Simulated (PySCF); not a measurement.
# The cost of calculations on C3H9NOSi

C3H9NOSi (SMILES C=N[SiH2]OCC) has 15 atoms, and is taken here as neutral and with spin multiplicity 1. An NMR calculation at the PBE0/pcSseg-1 level (154 basis functions) took 16 s in PySCF, on 1 thread of an Arm Neoverse V2. Every run below took under five minutes.

Neighbour distances include: Si–O 1.65 Å, Si–N 1.75 Å, C–O 1.41 Å, C–N 1.26 Å. NMR calculations, computed with PySCF 2.14.0 (with in-house routines). Settings: density fitting. Each one ran with 1 thread of an Arm Neoverse V2.

| Method | Basis | Mean C shielding (ppm) | Mean H shielding (ppm) | HOMO–LUMO gap (eV) | Wall time | Notes |
| --- | --- | --- | --- | --- | --- | --- |
| PBE | pcSseg-2 (349 functions) | 91.2 | 26.67 | 3.58 | 73 s |  |
| PBE0 | pcSseg-1 (154 functions) | 97.1 | 26.88 | 6.24 | 16 s | continuum solvent, tetrahydrofuran |

No ratio is drawn from the two times, since the runs differ in settings.

Each time is the wall time of a single run on a shared host, where other jobs can slow it. The results hold for the settings shown, and need not be converged.
